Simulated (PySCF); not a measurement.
Timings for C3H8GeO: PBE, MP2 and more

C3H8GeO (SMILES [GeH3][O]C1CC1) has 13 atoms, and is taken here as neutral and with spin multiplicity 1. A run at the MP2/cc-pVDZ level (123 basis functions) took 55 s in PySCF, on 1 thread of an Intel Xeon at 2.7 GHz. Every run below took under five minutes.

Neighbour distances include: Ge–O 1.75 Å, C–O 1.39 Å, C–C 1.50 Å, Ge–H 1.49 to 1.50 Å. Single points with forces, computed with PySCF 2.14.0. Hardware for each run: 1 thread of an Intel Xeon at 2.7 GHz.

Method  Basis                     Energy (hartree)  Correlation energy (hartree)  HOMO–LUMO gap (eV)  Dipole (D)  Wall time  Notes
PBE     STO-3G (46 functions)     −2244.28829       –                             6.49                0.85        26 s
HF      def2-SVP (128 functions)  −2268.04565       –                             14.61               1.31        31 s
B3LYP   def2-SVP (128 functions)  −2270.95983       –                             7.57                1.07        78 s
PBE0    def2-SVP (128 functions)  −2270.42869       –                             8.07                1.10        84 s
MP2     cc-pVDZ (123 functions)   −2269.14556       −0.71812                      –                   –           55 s       13 frozen orbitals

No ratio to PBE/STO-3G is drawn for B3LYP/def2-SVP, PBE0/def2-SVP or MP2/cc-pVDZ, since the runs differ in settings.

The MP2/cc-pVDZ run was launched with:
    OMP_NUM_THREADS=1 python run.py

Times are wall-clock times, each measured once on a shared host, where other jobs can slow it. Results belong to these settings; their convergence is not shown here.
